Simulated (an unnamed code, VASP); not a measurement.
# The cost of calculations on Mg4Si8S4

The system is an interface cell of composition Mg4Si8S4. A run at the HSE06 level (16 atoms, 6×4×2 k mesh) took 4.3 min in the unnamed code, on 4 threads of an Intel Xeon Platinum 8124M (Skylake/Cascade Lake).

Cell: 16 atoms, edges of 3.842, 5.433 and 15.928 Å, angles of 90°. Single points, computed with the unnamed code. Settings: no spin polarisation. Each one ran with 4 threads of an Intel Xeon Platinum 8124M (Skylake/Cascade Lake).
- r²SCAN (plane waves to 500 eV with PAW (an earlier set); 8×6×2 mesh; also forces and fields on a grid): 37 s; gap 1.19 eV, largest force 0.054 eV/Å
- HSE06 (plane waves to 420 eV with PAW (an earlier set); 6×4×2 mesh): 4.3 min; gap 1.58 eV

No cost ratio is given, since the runs differ in settings.

Another structure of this composition: 16 atoms, edges of 3.996, 5.652 and 15.582 Å, angles of 90°. Single points with forces and stress, computed with VASP 6.6.1. Settings: a 6×6×2 k mesh; no spin polarisation. Hardware for each run: 1 MPI rank on an Intel Xeon (Emerald Rapids).
- PBEsol (plane waves to 520 eV with PAW (Mg, S, Si)): gap 0.90 eV, largest force 0.022 eV/Å
- r²SCAN (plane waves to 580 eV with PAW (Mg, S, Si)): gap 1.24 eV, largest force 0.072 eV/Å

The HSE06 run was launched with `dft run input.yaml --threads 4 --pin off --max-ram 10240MiB --backend cpu --events-out ev --progress --plain --runs-dir out`.

Each time is the wall time of a single run on a shared host, where other jobs can slow it. The unnamed code was a development build of December 2026, and later builds may differ in speed. Gaps lie between the cell's highest filled and lowest empty level on the k mesh. The results hold for the settings shown, and need not be converged.
